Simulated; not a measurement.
# How long does r²SCAN take for CuBSiF2?

CuBSiF2 has 5 atoms, and is taken here as neutral and with spin multiplicity 1. A run at the r²SCAN-D4/def2-SVP level (91 basis functions) took 2.5 s, on 1 thread of an Intel Xeon 6975P-C (Granite Rapids). Every run below took under ten seconds.

Neighbour distances: Cu–F 1.72 Å, Cu–B 2.06 Å, B–Si 2.03 Å, B–F 1.34 Å. Single points, run with an electronic-structure code. Each one ran with 1 thread of an Intel Xeon 6975P-C (Granite Rapids).
- r²SCAN-D4 (def2-SVP, 91 functions; no search from other starts): 2.5 s; energy −2153.83932 hartree, HOMO–LUMO gap 0.17 eV
- HF (STO-3G, 42 functions): 1.6 s; energy −2126.25097 hartree

No ratio is drawn from the two times, since the runs differ in settings.

The r²SCAN-D4/def2-SVP run was launched with `dft run input.yaml --threads 1 --pin off --max-ram 2610MiB --events-out events.jsonl --progress --plain --runs-dir runs`.

Each time is the wall time of a single run on a shared host, where other jobs can slow it. The times of the program are those of a development build of December 2026. Unless noted, its times include a search for a lower state from other starts. The results hold for the settings shown, and need not be converged.
